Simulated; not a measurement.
# CGaOP at 2 levels of theory: results, times and hardware

CGaOP (SMILES O=C=[P][Ga]) has 4 atoms, and is taken here as neutral and with spin multiplicity 1. A run at the CCSD(T)/def2-TZVPP level (152 basis functions) needed 27 s, on 1 thread of an Arm Neoverse V1. Every run below took under a minute.

Neighbour distances: Ga–P 2.46 Å, C–P 1.66 Å, C–O 1.17 Å. Single points, run with an electronic-structure code. Each one ran with 1 thread of an Arm Neoverse V1.
- PBE0 (def2-TZVPD, 174 functions; also forces): 8.7 s; energy −2379.09725 hartree, HOMO–LUMO gap 4.18 eV, dipole 2.61 D
- CCSD(T) (def2-TZVPP, 152 functions; 16 frozen orbitals): 27 s; energy −2377.53946 hartree, correlation energy −0.76264 hartree

No ratio is drawn from the two times, since the runs differ in settings.

The CCSD(T)/def2-TZVPP run was launched with `dft run input.yaml --threads 1 --pin off --max-ram 2610MiB --events-out events.jsonl --progress --plain --runs-dir runs`.

Times are wall-clock times, each measured once on a host shared with other jobs, which makes it rough. The times of the program are those of a development build of December 2026. Unless noted, its times include a search for a lower state from other starts. The results hold for the settings shown, and need not be converged.
